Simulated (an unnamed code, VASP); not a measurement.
# The cost of calculations on SbS4

The system is a crystal of composition SbS4. A run at the r²SCAN level (5 atoms, 7×7×7 k mesh) took 1.7 min in the unnamed code, on 1 thread of an Arm Neoverse V1, building on an earlier run.

Starting cell: 5 atoms, space group P-43m, edges of 4.754 Å, angles of 90°, 21.49 Å³ per atom. Relaxation of cell and atoms, computed with VASP 6.6.1. Settings: plane waves to 600 eV with PAW (S, Sb); a 6×6×6 k mesh; no spin polarisation; PBE-D3(BJ). Result: relaxed volume 21.48 Å³/atom, no gap.

Another cell: 5 atoms, space group P-43m, edges of 5.082 Å, angles of 90°, 26.25 Å³ per atom. Single point with forces, stress, bands on a path, DOS, Bader charges, populations and fields on a grid, computed with the unnamed code. Settings: plane waves to 500 eV with PAW; a 7×7×7 k mesh; no spin polarisation; started from an earlier run. r²SCAN took 1.7 min on 1 thread of an Arm Neoverse V1. Result: no gap, pressure 8.3 GPa, largest force 3.056 eV/Å.

The forces show that the atoms are well away from equilibrium.

The r²SCAN run was launched with `dft run input.yaml --threads 1 --pin off --max-ram 2560MiB --backend cpu --events-out ev --progress --plain --runs-dir out`.

Each time is the wall time of a single run on a shared host, where other jobs can slow it. The unnamed code was a development build of December 2026, and later builds may differ in speed. The results hold for the settings shown, and need not be converged.
